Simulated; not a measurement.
# How long does PBE0 take for CHBClSn?

CHBClSn (SMILES Cl[B+][CH]=[Sn]) has 5 atoms, and is taken here with a charge of +1 and with spin multiplicity 3, which need not be its ground state. A run at the PBE0/def2-TZVPD level (185 basis functions) took 31 s, on 1 thread of an Arm Neoverse V2. Every run below took under a minute.

Neighbour distances: Sn–C 2.34 Å, B–Cl 1.59 Å, B–C 1.44 Å, C–H 1.09 Å. Single points, computed with an electronic-structure code. Settings: unrestricted. Each one ran with 1 thread of an Arm Neoverse V2.
- r²SCAN-D4 (def2-SVP, 77 functions; no search from other starts; core potential): 4.2 s; energy −737.53858 hartree
- HF (STO-3G, 47 functions): 10 s; energy −6479.95271 hartree

No ratio is drawn from the two times, since the runs differ in settings.

Another geometry was used too. Neighbour distances: Sn–C 2.32 Å, B–Cl 1.67 Å, B–C 1.45 Å, C–H 1.11 Å. Single point with forces, run with an electronic-structure code. Settings: def2-TZVPD (185 functions); unrestricted; core potential. PBE0 took 31 s on 1 thread of an Arm Neoverse V2. Result: energy −737.53304 hartree.

The PBE0/def2-TZVPD run was launched with `dft run input.yaml --threads 1 --pin off --max-ram 2610MiB --events-out events.jsonl --progress --plain --runs-dir runs`.

Times are wall-clock times, each measured once on a host shared with other jobs, which makes it rough. The times of the program are those of a development build of December 2026. Unless noted, its times include a search for a lower state from other starts. Results belong to these settings; their convergence is not shown here.
